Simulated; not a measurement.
# What r²SCAN and CCSD(T) cost for C2H8InS

C2H8InS (SMILES C[SH+][InH][CH3]) has 12 atoms, and is taken here with a charge of +1 and with spin multiplicity 1. A run at the CCSD(T)/def2-SVP level (112 basis functions) took 12 s, on 2 threads of an Intel Xeon Platinum 8259CL (Cascade Lake). Every run below took under a minute.

Neighbour distances include: In–S 2.72 Å, In–C 2.12 Å, C–S 1.82 Å, In–H 1.69 Å. Single points, run with an electronic-structure code. Settings: core potential. Hardware for each run: 2 threads of an Intel Xeon Platinum 8259CL (Cascade Lake).

| Method | Basis | Energy (hartree) | Correlation energy (hartree) | HOMO–LUMO gap (eV) | Wall time | Notes |
| --- | --- | --- | --- | --- | --- | --- |
| PBE0 | def2-TZVPD (248 functions) | −668.91310 | – | 6.37 | 11 s | also forces |
| MP2 | def2-TZVPP (266 functions) | −667.77774 | −0.81951 | – | 9.9 s | 11 frozen orbitals |
| CCSD(T) | def2-SVP (112 functions) | −667.31099 | −0.58933 | – | 12 s | 11 frozen orbitals |

No ratio to PBE0/def2-TZVPD is drawn for MP2/def2-TZVPP or CCSD(T)/def2-SVP, since the runs differ in settings.

Another geometry was used too. Neighbour distances include: In–S 2.74 Å, In–C 2.24 Å, C–S 1.82 Å, In–H 1.76 Å. Single point, computed with an electronic-structure code. Settings: def2-SVP (112 functions); no search from other starts; core potential. r²SCAN-D4 took 2.1 s on 2 threads of an Intel Xeon Platinum 8259CL (Cascade Lake). Result: energy −668.90076 hartree, HOMO–LUMO gap 4.94 eV.

The CCSD(T)/def2-SVP run was launched with `dft run input.yaml --threads 2 --pin off --max-ram 4350MiB --events-out events.jsonl --progress --plain --runs-dir runs`.

Times are wall-clock times, each measured once on a host shared with other jobs, which makes it rough. The times of the program are those of a development build of December 2026. Unless noted, its times include a search for a lower state from other starts. The results hold for the settings shown, and need not be converged.
